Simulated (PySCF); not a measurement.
# The cost of calculations on C14H10ClNOS

C14H10ClNOS (SMILES CN1c2ccc(C=O)cc2Sc2ccc(Cl)cc21) has 28 atoms, and is taken here as neutral and with spin multiplicity 1. An NMR calculation at the B3LYP/pcSseg-1 level (370 basis functions) took 5.8 min in PySCF, on 1 thread of an Intel Xeon Platinum 8375C (Ice Lake).

Neighbour distances include: C–Cl 1.73 Å, C–S 1.77 Å, C–O 1.21 Å, C–N 1.38 to 1.44 Å. NMR calculations, run with PySCF 2.14.0 (with in-house routines). Settings: pcSseg-1 (370 functions); density fitting. Each one ran with 1 thread of an Intel Xeon Platinum 8375C (Ice Lake).
- PBE: 5.7 min; mean C shielding 52.8 ppm, mean H shielding 25.47 ppm, HOMO–LUMO gap 2.26 eV
- B3LYP: 5.8 min; mean C shielding 48.9 ppm, mean H shielding 25.61 ppm, HOMO–LUMO gap 3.64 eV
- PBE0: 3.2 min; mean C shielding 54.9 ppm, mean H shielding 25.40 ppm, HOMO–LUMO gap 3.99 eV

No ratio to PBE is drawn for B3LYP or PBE0, because of possibly different loads on the hosts. A busy host probably lengthened the run of B3LYP.

Each time is the wall time of a single run on a shared host, where other jobs can slow it. Results belong to these settings; their convergence is not shown here.
